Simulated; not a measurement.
ZnInH3 at 6 levels of theory: results, times and hardware

ZnInH3 has 5 atoms, and is taken here as neutral and with spin multiplicity 1. A run at the CCSD(T)/def2-TZVPP level (156 basis functions) took 23 s, on 2 threads of an Intel Xeon Platinum 8488C (Sapphire Rapids). Every run below took under a minute.

Neighbour distances: Zn–In 2.82 Å, In–H 1.80 Å, Zn–H 1.54 to 1.60 Å. Single points, computed with an electronic-structure code. Settings: def2-TZVPP (156 functions); core potential. Each run used 2 threads of an Intel Xeon Platinum 8488C (Sapphire Rapids).

Method     Energy (hartree)  Correlation energy (hartree)  HOMO–LUMO gap (eV)  Wall time  Notes
PBE-D4     −1971.02042       –                             –                   1.2 s
r²SCAN-D4  −1971.34255       –                             –                   2.4 s
B3LYP-D4   −1971.42201       –                             –                   1.8 s
PBE0-D4    −1971.03557       –                             3.65                2.5 s
ωB97M-V    −1971.12226       –                             –                   4.8 s
CCSD(T)    −1969.50680       −0.80096                      –                   23 s       13 frozen orbitals

On like hardware and at like settings, r²SCAN-D4 took about 2.0 times as long as PBE-D4, ωB97M-V about 4.0 times and CCSD(T) about 19 times.

The CCSD(T) run was launched with:
    dft run in.yaml --threads 2 --pin off --events-out ev --progress --plain --max-ram 4352MiB

Times are wall-clock times, each measured once on a host shared with other jobs, which makes it rough. The times of the program are those of a development build of December 2026. Unless noted, its times include a search for a lower state from other starts. The results hold for the settings shown, and need not be converged.
